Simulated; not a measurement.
# What PBE and PBE0 cost for CH2SeSi

CH2SeSi has 5 atoms, and is taken here as neutral and with spin multiplicity 1. A geometry optimisation at the PBE0-D4/def2-TZVP level (128 basis functions) finished in 33 s, on 2 threads of an AMD EPYC 9R45 (Zen 5).

Neighbour distances at the start: C–Se 1.78 Å, Si–C 1.72 Å, Se–H 1.52 Å, Si–H 1.53 Å. Geometry optimisation, computed with an electronic-structure code. Settings: def2-TZVP (128 functions). PBE0-D4 took 33 s on 2 threads of an AMD EPYC 9R45 (Zen 5). Result: energy −2729.85446 hartree, dipole 0.83 D.

Neighbour distances at the start: C–Se 2.25 Å, Si–C 1.65 Å, Se–H 1.47 Å, Si–H 1.42 Å. Geometry optimisation, run with an electronic-structure code. Settings: def2-SVP (74 functions). PBE-D4 took 18 s on 2 threads of an Arm Neoverse V1. Result: energy −2729.26730 hartree, dipole 1.85 D.

The PBE0-D4/def2-TZVP run was launched with `dft run in.yaml --threads 2 --pin off --events-out ev --progress --plain --max-ram 4352MiB`.

Each time is the wall time of a single run on a shared host, where other jobs can slow it. The program was a development build of December 2026, and later builds may differ in speed. Unless noted, its times include a search for a lower state from other starts. The results hold for the settings shown, and need not be converged.
